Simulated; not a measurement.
How long does CCSD(T) take for CH7BN2OSi?

CH7BN2OSi has 13 atoms, and is taken here as neutral and with spin multiplicity 1. A run at the CCSD(T)/def2-TZVPP level (295 basis functions) took 20 min, on 4 threads of an Arm Neoverse V1.

Neighbour distances include: Si–N 1.71 to 1.88 Å, B–Si 1.95 Å, C–O 1.34 Å, C–N 1.25 Å. Single points, computed with an electronic-structure code. Each one ran with 4 threads of an Arm Neoverse V1.

Method     Basis                       Energy (hartree)  Correlation energy (hartree)  HOMO–LUMO gap (eV)  Dipole (D)  Wall time  Notes
PBE-D4     def2-TZVPP (295 functions)  −541.08058        –                             3.95                3.05        4.0 s      also forces
r²SCAN-D4  def2-TZVPP (295 functions)  −541.36154        –                             4.33                3.11        7.5 s      also forces
B3LYP-D4   def2-TZVPP (295 functions)  −541.56794        –                             5.56                3.02        7.5 s      also forces
PBE0-D4    def2-TZVPP (295 functions)  −541.11840        –                             5.97                –           4.7 s
ωB97X-V    def2-TZVPP (295 functions)  −541.39663        –                             10.35               –           12 s
B2PLYP     def2-TZVPP (295 functions)  −541.20401        –                             –                   –           9.5 s      10 frozen orbitals
MP2        def2-QZVPP (565 functions)  −540.58690        −1.12131                      –                   –           47 s       10 frozen orbitals
CCSD(T)    def2-TZVPP (295 functions)  −540.57728        −1.13224                      –                   –           20 min     10 frozen orbitals

At the same numerical settings on the same kind of machine, r²SCAN-D4/def2-TZVPP took about 1.9 times as long as PBE-D4/def2-TZVPP, and B3LYP-D4/def2-TZVPP about 1.9 times. No ratio to PBE-D4/def2-TZVPP is drawn for the other higher levels, since the runs differ in settings.

The CCSD(T)/def2-TZVPP run was launched with:
    dft run in.yaml --threads 4 --pin off --events-out ev --progress --plain --max-ram 10444MiB

Times are wall-clock times, each measured once on a host shared with other jobs, which makes it rough. The program was a development build of December 2026, and later builds may differ in speed. Unless noted, its times include a search for a lower state from other starts. Results belong to these settings; their convergence is not shown here.
